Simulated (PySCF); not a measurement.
# How long does PBE0 take for C5H16BP?

C5H16BP (SMILES [BH3-][PH+](C)C(C)CC) has 23 atoms, and is taken here as neutral and with spin multiplicity 1. An NMR calculation at the PBE0/pcSseg-1 level (206 basis functions) finished in 36 s in PySCF, on 1 thread of an Arm Neoverse V2. Every run below took under a minute.

Neighbour distances include: C–P 1.82 to 1.85 Å, B–P 1.91 Å, C–C 1.52 to 1.53 Å, P–H 1.42 Å. NMR calculations, computed with PySCF 2.14.0 (with in-house routines). Settings: pcSseg-1 (206 functions); density fitting. Hardware for each run: 1 thread of an Arm Neoverse V2.
- B97-2: 34 s; mean C shielding 165.8 ppm, mean H shielding 30.08 ppm, HOMO–LUMO gap 8.33 eV
- PBE0 (continuum solvent, water): 36 s; mean C shielding 167.4 ppm, mean H shielding 29.96 ppm, HOMO–LUMO gap 9.18 eV

No ratio is drawn from the two times, since the runs differ in settings.

Times are wall-clock times, each measured once on a host shared with other jobs, which makes it rough. The results hold for the settings shown, and need not be converged.
